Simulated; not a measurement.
# Ga63SiAs64 at 2 levels of theory: results, times and hardware

The system is a supercell of composition Ga63SiAs64 with a charge of +1 per cell. A run at the HSE06 level (128 atoms, 1×1×1 shifted k mesh) took 4.1 min, on one NVIDIA GB200 GPU and 8 threads of an Arm Neoverse V2. Every run below took under five minutes.

Cell: 128 atoms, edges of 16.009 Å, angles of 60°, 22.67 Å³ per atom. Single points with forces, populations and analysis of states, computed with an electronic-structure code. Settings: a 1×1×1 shifted k mesh; no spin polarisation; symmetry off. Each run used one NVIDIA GB200 GPU and 8 threads of an Arm Neoverse V2.

| Method | Basis | Gap (eV) | Largest force (eV/Å) | Wall time |
| --- | --- | --- | --- | --- |
| r²SCAN | PAW, 500 eV | 1.39 | 0.047 | 15 s |
| HSE06 | PAW, 420 eV | – | 0.098 | 4.1 min |

No cost ratio is given, since the runs differ in settings. At one k point in this cell, the results of HSE06 may be off.

The HSE06 run was launched with `dft run in.yaml --threads 8 --pin off --max-ram 118750MiB --runs-dir r --events-out ev --progress --plain --backend cuda --devices 0, --max-vram 170GiB`.

Times are wall-clock times, each measured once on a shared host, where other jobs can slow it. Other jobs may have used the GPU too. The times of the program are those of a development build of December 2026. Gaps lie between the cell's highest filled and lowest empty level on the k mesh. The results hold for the settings shown, and need not be converged.
